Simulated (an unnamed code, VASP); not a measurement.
# The cost of calculations on AgI

The system is a crystal of composition AgI. A run at the HSE06 level (2 atoms, 6×6×6 k mesh) needed 77 s in the unnamed code, on 2 threads of an Intel Xeon 6975P-C (Granite Rapids).

Cell: 2 atoms, space group F-43m, edges of 4.651 Å, angles of 120°, 120° and 89.9°, 35.56 Å³ per atom. Single points with forces and stress, computed with the unnamed code. Settings: a 6×6×6 k mesh; no spin polarisation.

| Method | Basis | Gap (eV) | Pressure (GPa) | Wall time | Hardware | Notes |
| --- | --- | --- | --- | --- | --- | --- |
| PBE | PAW, 420 eV | 1.34 | 0.7 | 1.4 s | 4 threads, Arm Neoverse V1 |  |
| r²SCAN | PAW, 500 eV | 1.82 | 0.0 | 4.9 s | 2 threads, Arm Neoverse V2 |  |
| HF | PAW, 420 eV | 8.87 | 6.0 | 92 s | 2 threads, Intel Xeon 6975P-C (Granite Rapids) | also bands on a path and fields on a grid |
| HSE06 | PAW, 420 eV | 2.50 | 0.5 | 77 s | 2 threads, Intel Xeon 6975P-C (Granite Rapids) | also bands on a path |
| PBE0 | PAW, 420 eV | 3.16 | 0.5 | 78 s | 2 threads, Intel Xeon 6975P-C (Granite Rapids) | also bands on a path |

No ratio to PBE is drawn for r²SCAN, HSE06 or PBE0, since the runs differ in hardware and settings. The gap is 1.16 eV wider with HSE06 than with PBE.

The cell is the same as above. Single points with forces and stress, computed with VASP 6.6.1. Settings: a 6×6×6 k mesh; no spin polarisation.

| Method | Basis | Gap (eV) | Pressure (GPa) |
| --- | --- | --- | --- |
| PBE | PAW (Ag, I), 500 eV | 1.34 | 0.6 |
| r²SCAN | PAW (Ag, I), 550 eV | 1.79 | −0.1 |
| HF | PAW (Ag, I), 400 eV | 8.83 | 5.4 |
| PBE0 | PAW (Ag, I), 400 eV | 3.15 | 0.2 |

The starting cell is the same as above. Relaxation of cell and atoms, computed with the unnamed code. Settings: plane waves to 420 eV with PAW; a 6×6×6 k mesh; no spin polarisation. HSE06 took 1.8 min on 2 threads of an Intel Xeon 6975P-C (Granite Rapids). Result: relaxed volume 36.22 Å³/atom, gap 2.50 eV.

Starting cell: 2 atoms, space group F-43m, edges of 4.688 Å, angles of 120°, 120° and 89.9°, 36.40 Å³ per atom. Relaxations of cell and atoms, run with the unnamed code. Settings: an 8×8×8 k mesh; no spin polarisation. Each one ran with 2 threads of an Intel Xeon 6975P-C (Granite Rapids).

| Method | Basis | Relaxed volume (Å³/atom) | Gap (eV) | Wall time |
| --- | --- | --- | --- | --- |
| PBEsol | PAW, 420 eV | 33.51 | 1.20 | 10 s |
| r²SCAN | PAW, 500 eV | 35.56 | 1.82 | 19 s |

No ratio is drawn from the two times, since the runs differ in settings.

The HSE06 (single point) run was launched with `dft run input.yaml --threads 2 --pin off --max-ram 2211MiB --backend cpu --events-out ev --progress --plain --runs-dir out`.

Each time is the wall time of a single run on a shared host, where other jobs can slow it. The unnamed code was a development build of December 2026, and later builds may differ in speed. Gaps are read on the k mesh, which can miss the band edges. Results belong to these settings; their convergence is not shown here.
